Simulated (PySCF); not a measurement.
# C6H10O2S2: results and run times by method

C6H10O2S2 (SMILES CC(=O)OC1CCSCS1) has 20 atoms, and is taken here as neutral and with spin multiplicity 1. A run at the B3LYP/def2-SVP level (198 basis functions) needed 23 s in PySCF, on 1 thread of an Intel Xeon Platinum 8488C (Sapphire Rapids). Every run below took under a minute.

Neighbour distances: C–S 1.81 to 1.84 Å, C–O 1.20 to 1.41 Å, C–C 1.50 to 1.52 Å, C–H 1.09 to 1.10 Å. NMR calculation, computed with PySCF 2.14.0 (with in-house routines). Settings: 6-31G* (168 functions); density fitting. WP04 took 37 s on 1 thread of an Intel Xeon Platinum 8488C (Sapphire Rapids). Result: mean C shielding 123.4 ppm, mean H shielding 29.78 ppm, HOMO–LUMO gap 5.27 eV.

The geometry is the same as above. Single point, computed with PySCF 2.14.0 (with in-house routines). Settings: def2-SVP (198 functions); density fitting. B3LYP took 23 s on 1 thread of an Intel Xeon Platinum 8488C (Sapphire Rapids). Result: energy −1180.99346 hartree, HOMO–LUMO gap 5.93 eV, dipole 1.72 D.

Times are wall-clock times, each measured once on a shared host, where other jobs can slow it. The results hold for the settings shown, and need not be converged.
